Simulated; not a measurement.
# LiGeSi2H4F at 2 levels of theory: results, times and hardware

LiGeSi2H4F has 9 atoms, and is taken here as neutral and with spin multiplicity 1. A run at the r²SCAN-D4/def2-SVP level (111 basis functions) finished in 7.8 s, on 2 threads of an AMD EPYC (Zen 3). Every run below took under ten seconds.

Neighbour distances include: Ge–Si 2.45 Å, Ge–F 2.07 Å, Li–Ge 2.73 Å, Si–Si 2.26 Å. Single points, computed with an electronic-structure code. Each one ran with 2 threads of an AMD EPYC (Zen 3).

| Method | Basis | Energy (hartree) | Wall time | Notes |
| --- | --- | --- | --- | --- |
| r²SCAN-D4 | def2-SVP (111 functions) | −2765.08930 | 7.8 s | no search from other starts |
| HF | STO-3G (50 functions) | −2730.52559 | 1.9 s |  |

No cost ratio is given, since the runs differ in settings.

The r²SCAN-D4/def2-SVP run was launched with `dft run input.yaml --threads 2 --pin off --max-ram 4350MiB --events-out events.jsonl --progress --plain --runs-dir runs`.

Times are wall-clock times, each measured once on a shared host, where other jobs can slow it. The times of the program are those of a development build of December 2026. Unless noted, its times include a search for a lower state from other starts. Results belong to these settings; their convergence is not shown here.
